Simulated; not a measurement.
# How long does r²SCAN take for CrAlN2?

The system is a crystal of composition CrAlN2. A relaxation of cell and atoms at the r²SCAN level (4 atoms, 18×18×8 k mesh) took 3.9 min, on 2 threads of an Intel Xeon Platinum 8375C (Ice Lake). Every run below took under five minutes.

Starting cell: 4 atoms, space group P3m1, edges of 3.126, 3.126 and 5.160 Å, angles of 90°, 90° and 120°, 10.92 Å³ per atom. Relaxation of cell and atoms, computed with an electronic-structure code. Further output: populations. Settings: plane waves to 500 eV with PAW; an 18×18×8 k mesh; spin-polarised. r²SCAN took 3.9 min on 2 threads of an Intel Xeon Platinum 8375C (Ice Lake). Result: relaxed volume 10.92 Å³/atom, no gap, net moment 2.99 μB.

Starting cell: 4 atoms, space group P3m1, edges of 3.207, 3.207 and 5.193 Å, angles of 90°, 90° and 120°, 11.56 Å³ per atom. Relaxation of cell and atoms, run with an electronic-structure code. Further output: populations. Settings: plane waves to 420 eV with PAW; a 6×6×4 k mesh; spin-polarised. LDA took 64 s on 2 threads of an AMD EPYC (Zen 3). Result: relaxed volume 10.23 Å³/atom, no gap, net moment 1.97 μB.

The r²SCAN run was launched with `dft run input.yaml --threads 2 --pin off --max-ram 5120MiB --backend cpu --events-out ev --progress --plain --runs-dir out`.

Each time is the wall time of a single run on a host shared with other jobs, which makes it rough. The times of the program are those of a development build of December 2026. With spin, its times can include a search for a lower state. Some runs may not have reached the lowest state. Results belong to these settings; their convergence is not shown here.
